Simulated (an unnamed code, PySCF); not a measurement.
The cost of calculations on C4H10OSe

C4H10OSe (SMILES CCC[Se](C)=O) has 16 atoms, and is taken here as neutral and with spin multiplicity 1.

Neighbour distances: Se–O 1.60 Å, C–Se 1.97 to 1.99 Å, C–C 1.52 Å, C–H 1.08 to 1.09 Å. Single points, computed with the unnamed code. Each run used 4 threads of an Arm Neoverse V1.

Method     Basis                     Energy (hartree)  Wall time  Notes
r²SCAN-D4  def2-SVP (152 functions)  −2634.54943       2.3 s      no search from other starts
HF         STO-3G (53 functions)     −2602.67833       0.28 s

No cost ratio is given, since the runs differ in settings.

Neighbour distances: Se–O 1.60 Å, C–Se 1.97 to 1.99 Å, C–C 1.52 Å, C–H 1.08 to 1.09 Å. TDDFT calculation with polarisability, run with PySCF 2.14.0 (with in-house routines). Settings: def2-SVPD (224 functions); density fitting; PBE0 (6 singlets and 2 triplets). Result: lowest singlet excitation 5.38 eV, HOMO–LUMO gap 6.72 eV.

The r²SCAN-D4/def2-SVP run was launched with:
    dft run input.yaml --threads 4 --pin off --max-ram 7830MiB --events-out events.jsonl --progress --plain --runs-dir runs

Each time is the wall time of a single run on a host shared with other jobs, which makes it rough. The times of the unnamed code are those of a development build of December 2026. Unless noted, its times include a search for a lower state from other starts. Results belong to these settings; their convergence is not shown here.
